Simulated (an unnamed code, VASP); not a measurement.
Li2S: results and run times by method

The system is a periodic cell of composition Li2S. A run at the r²SCANh level (48 atoms, 1×1×1 k mesh) needed 15 min in VASP, on one NVIDIA H100 GPU and 1 MPI rank on an AMD EPYC 7R13 (Zen 3).

Cell: 48 atoms, space group Fm-3m, edges of 9.856 Å, angles of 109.5°, 15.36 Å³ per atom. Single point with fields on a grid, run with VASP 6.6.1. Settings: plane waves to 520 eV with PAW (Li_sv, S); a 1×1×1 k mesh; no spin polarisation. r²SCANh (PRECFOCK = Fast) took 15 min on one NVIDIA H100 GPU and 1 MPI rank on an AMD EPYC 7R13 (Zen 3). Result: gap 4.46 eV.

The time of r²SCANh includes a first step with PBE, which took 62 s.

Another cell: 48 atoms, space group Fm-3m, edges of 9.795 Å, angles of 109.5°, 15.07 Å³ per atom. Single point with forces and stress, run with the unnamed code. Settings: plane waves to 420 eV with PAW; a 2×2×2 shifted k mesh; no spin polarisation. PBEsol result: gap 3.94 eV, pressure 0.0 GPa.

Each step of the r²SCANh run was launched with:
    mpirun -np 1 vasp_gam > vasp.out

Each time is the wall time of a single run on a shared host, where other jobs can slow it. Other jobs may have used the GPU too. The unnamed code was a development build of December 2026. Gaps are read on the k mesh, which can miss the band edges. The 1×1×1 mesh is coarse, and a denser one would cost more. The results hold for the settings shown, and need not be converged.
